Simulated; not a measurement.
# C5H2N2O2: results and run times by method

C5H2N2O2 (SMILES N#Cc1ncc(C=O)o1) has 11 atoms, and is taken here as neutral and with spin multiplicity 1. A run at the CCSD(T)/def2-SVP level (136 basis functions) took 2.0 min, on 2 threads of an Intel Xeon at 2.5 GHz (Skylake/Cascade Lake). Every run below took under five minutes.

Neighbour distances: C–O 1.22 to 1.37 Å, C–N 1.17 to 1.37 Å, C–C 1.39 to 1.47 Å, C–H 1.10 to 1.13 Å. Single points, computed with an electronic-structure code. Hardware for each run: 2 threads of an Intel Xeon at 2.5 GHz (Skylake/Cascade Lake).

| Method | Basis | Energy (hartree) | Correlation energy (hartree) | Wall time | Notes |
| --- | --- | --- | --- | --- | --- |
| MP2 | def2-TZVPP (307 functions) | −450.84496 | −1.60817 | 64 s | 9 frozen orbitals |
| CCSD(T) | def2-SVP (136 functions) | −450.10123 | −1.38674 | 2.0 min | 9 frozen orbitals |

No ratio is drawn from the two times, since the runs differ in settings.

Another geometry was used too. Neighbour distances: C–O 1.20 to 1.35 Å, C–N 1.14 to 1.34 Å, C–C 1.38 to 1.46 Å, C–H 1.07 to 1.11 Å. Single point, run with an electronic-structure code. Settings: def2-SVP (136 functions); no search from other starts. r²SCAN-D4 took 1.9 s on 4 threads of an Arm Neoverse V1. Result: energy −451.04904 hartree.

The CCSD(T)/def2-SVP run was launched with `dft run input.yaml --threads 2 --pin off --max-ram 5220MiB --events-out events.jsonl --progress --plain --runs-dir runs`.

Times are wall-clock times, each measured once on a host shared with other jobs, which makes it rough. The program was a development build of December 2026, and later builds may differ in speed. Unless noted, its times include a search for a lower state from other starts. Results belong to these settings; their convergence is not shown here.
